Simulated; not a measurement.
# The cost of calculations on Si2HOF2

Si2HOF2 (SMILES F[Si-]1O[SiH]1F) has 6 atoms, and is taken here with a charge of −1 and with spin multiplicity 1. A run at the CCSD(T)/def2-SVPD level (125 basis functions) needed 10 s, on 2 threads of an Intel Xeon 6975P-C (Granite Rapids). Every run below took under a minute.

Neighbour distances: Si–Si 2.36 Å, Si–F 1.69 to 1.71 Å, Si–O 1.71 to 1.76 Å, Si–H 1.51 Å. Single points, computed with an electronic-structure code. Each run used 2 threads of an Intel Xeon 6975P-C (Granite Rapids).
- PBE0 (def2-TZVPD, 215 functions; also forces): 4.5 s; energy −854.33696 hartree, HOMO–LUMO gap 4.39 eV
- MP2 (def2-TZVPPD, 233 functions; 13 frozen orbitals): 5.7 s; energy −853.48997 hartree, correlation energy −0.98292 hartree
- CCSD(T) (def2-SVPD, 125 functions; 13 frozen orbitals): 10 s; energy −852.80056 hartree, correlation energy −0.83596 hartree

No ratio to PBE0/def2-TZVPD is drawn for MP2/def2-TZVPPD or CCSD(T)/def2-SVPD, since the runs differ in settings.

Another geometry was used too. Neighbour distances: Si–Si 2.22 Å, Si–F 1.69 to 1.72 Å, Si–O 1.69 to 1.75 Å, Si–H 1.49 Å. Single point, run with an electronic-structure code. Settings: def2-SVPD (125 functions); no search from other starts. r²SCAN-D4 took 1.2 s on 2 threads of an Intel Xeon 6975P-C (Granite Rapids). Result: energy −854.14488 hartree, HOMO–LUMO gap 3.23 eV.

The CCSD(T)/def2-SVPD run was launched with `dft run input.yaml --threads 2 --pin off --max-ram 4350MiB --events-out events.jsonl --progress --plain --runs-dir runs`.

Times are wall-clock times, each measured once on a shared host, where other jobs can slow it. The program was a development build of December 2026, and later builds may differ in speed. Unless noted, its times include a search for a lower state from other starts. The results hold for the settings shown, and need not be converged.
